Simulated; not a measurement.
What PBE and CCSD(T) cost for CH5AlN

CH5AlN has 8 atoms, and is taken here with a charge of +1 and with spin multiplicity 1. A run at the CCSD(T)/def2-TZVPP level (174 basis functions) finished in 7.0 s, on 2 threads of an AMD EPYC 9R45 (Zen 5). Every run below took under ten seconds.

Neighbour distances: Al–C 2.15 Å, C–N 1.51 Å, N–H 1.02 Å, C–H 1.10 Å. Single points, run with an electronic-structure code. Settings: def2-TZVPP (174 functions). Each run used 2 threads of an AMD EPYC 9R45 (Zen 5).

Method     Energy (hartree)  Correlation energy (hartree)  HOMO–LUMO gap (eV)  Wall time  Notes
PBE-D4     −337.79925        –                             –                   0.65 s
r²SCAN-D4  −337.96434        –                             –                   1.1 s
B3LYP-D4   −338.09239        –                             –                   0.85 s
PBE0-D4    −337.83122        –                             4.23                0.85 s
ωB97M-V    −337.99495        –                             –                   2.4 s
CCSD(T)    −337.42612        −0.49259                      –                   7.0 s      7 frozen orbitals

On like hardware and at like settings, ωB97M-V took about 2.1 times as long as r²SCAN-D4, and CCSD(T) about 6.4 times. No ratio to r²SCAN-D4 is drawn for B3LYP-D4 or PBE0-D4, because of a very short run.

The CCSD(T) run was launched with:
    dft run in.yaml --threads 2 --pin off --events-out ev --progress --plain --max-ram 4352MiB

Each time is the wall time of a single run on a host shared with other jobs, which makes it rough. The times of the program are those of a development build of December 2026. Unless noted, its times include a search for a lower state from other starts. The results hold for the settings shown, and need not be converged.
